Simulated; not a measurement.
# CsYZnTe3: results and run times by method

The system is a crystal of composition CsYZnTe3. A run at the r²SCAN level (6 atoms, 6×6×8 k mesh) finished in 64 s, on 1 thread of an Intel Xeon at 2.7 GHz.

Cell: 6 atoms, space group P-6m2, edges of 7.943, 7.943 and 3.950 Å, angles of 90°, 90° and 120°, 35.97 Å³ per atom. Single points with forces and stress, computed with an electronic-structure code. Settings: a 6×6×8 k mesh; no spin polarisation. Hardware for each run: 1 thread of an Intel Xeon at 2.7 GHz.

| Method | Basis | Gap (eV) | Pressure (GPa) | Largest force (eV/Å) | Wall time | Notes |
| --- | --- | --- | --- | --- | --- | --- |
| PBE | PAW, 420 eV | none | 0.0 | 0.001 | 3.2 min | also bands on a path, DOS, Bader charges, populations and fields on a grid |
| r²SCAN | PAW, 500 eV | none | −0.5 | 0.043 | 64 s |  |

No ratio is drawn from the two times, since the runs differ in settings.

The r²SCAN run was launched with `dft run input.yaml --threads 1 --pin off --max-ram 2560MiB --backend cpu --events-out ev --progress --plain --runs-dir out`.

Each time is the wall time of a single run on a shared host, where other jobs can slow it. The program was a development build of December 2026, and later builds may differ in speed. Results belong to these settings; their convergence is not shown here.
